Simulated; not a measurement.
# The cost of calculations on SiNH9O2

SiNH9O2 has 13 atoms, and is taken here as neutral and with spin multiplicity 1. A run at the CCSD(T)/def2-TZVPP level (261 basis functions) took 79 s, on 8 threads of an Arm Neoverse V2. Every run below took under five minutes.

Neighbour distances: Si–N 1.73 Å, Si–H 1.48 to 1.49 Å, O–H 0.96 to 0.98 Å, N–H 1.01 to 1.02 Å. No bond of normal length joins SiNH5, H2O and H2O, which come within 1.86 Å. The geometry need not be a minimum. Single points, run with an electronic-structure code. Each one ran with 8 threads of an Arm Neoverse V2.

| Method | Basis | Energy (hartree) | Correlation energy (hartree) | HOMO–LUMO gap (eV) | Wall time | Notes |
| --- | --- | --- | --- | --- | --- | --- |
| BLYP-D4 | def2-TZVPP (261 functions) | −500.20495 | – | – | 0.90 s |  |
| PBE-D4 | def2-TZVPP (261 functions) | −499.86477 | – | – | 0.90 s |  |
| B97M-V | def2-TZVPP (261 functions) | −500.11444 | – | – | 3.3 s |  |
| r²SCAN-D4 | def2-TZVPP (261 functions) | −500.11426 | – | – | 1.6 s |  |
| HF | STO-3G (33 functions) | −492.19652 | – | – | 0.10 s |  |
| B3LYP-D4 | def2-TZVPP (261 functions) | −500.29712 | – | – | 1.1 s |  |
| PBE0-D4 | def2-TZVPP (261 functions) | −499.90103 | – | 8.07 | 1.2 s |  |
| ωB97M-V | def2-TZVPP (261 functions) | −500.13729 | – | – | 3.0 s |  |
| B2PLYP | def2-TZVPP (261 functions) | −499.98375 | – | – | 2.3 s | 8 frozen orbitals |
| MP2 | def2-QZVPP (511 functions) | −499.46295 | −0.95584 | – | 11 s | 8 frozen orbitals |
| RPA@PBE | def2-TZVPP (261 functions) | −499.88431 | −1.44667 | – | 2.8 s | 8 frozen orbitals |
| CCSD(T) | def2-TZVPP (261 functions) | −499.44441 | −0.95700 | – | 79 s | 8 frozen orbitals |

With matching settings and hardware, B2PLYP/def2-TZVPP took about 0.68 times as long as B97M-V/def2-TZVPP, RPA@PBE/def2-TZVPP about 0.83 times and CCSD(T)/def2-TZVPP about 24 times. A ratio under one can come from fewer iterations or a quieter host. No ratio to B97M-V/def2-TZVPP is drawn for MP2/def2-QZVPP, since the runs differ in settings.

The CCSD(T)/def2-TZVPP run was launched with `dft run in.yaml --threads 8 --pin off --events-out ev --progress --plain --max-ram 19148MiB`.

Times are wall-clock times, each measured once on a shared host, where other jobs can slow it. The program was a development build of December 2026, and later builds may differ in speed. Unless noted, its times include a search for a lower state from other starts. The results hold for the settings shown, and need not be converged.
